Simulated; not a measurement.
What PBE and PBE0 cost for Au4O3

Au4O3 has 7 atoms, and is taken here with a charge of −1 and with spin multiplicity 2. A run at the PBE0-D4/def2-TZVPD level (292 basis functions) finished in 2.5 min, on 4 threads of an Arm Neoverse V1, building on an earlier run. Every run below took under five minutes.

Neighbour distances: Au–Au 2.59 to 2.82 Å, Au–O 1.98 to 2.13 Å. Single points, run with an electronic-structure code. Settings: def2-TZVPD (292 functions); unrestricted; no search from other starts; core potential; started from an earlier run. Hardware for each run: 4 threads of an Arm Neoverse V1.

Method     Energy (hartree)  Wall time  Notes
BLYP-D4    −768.71712        44 s
PBE-D4     −768.73190        43 s       also forces
r²SCAN-D4  −768.89411        2.0 min
PBE0-D4    −768.45983        2.5 min

No ratio to PBE-D4 is drawn for r²SCAN-D4 or PBE0-D4, since the runs differ in settings.

The PBE0-D4 run was launched with:
    dft run in.yaml --threads 4 --pin off --events-out ev --progress --plain --max-ram 4787MiB

Times are wall-clock times, each measured once on a host shared with other jobs, which makes it rough. The times of the program are those of a development build of December 2026. Results belong to these settings; their convergence is not shown here.
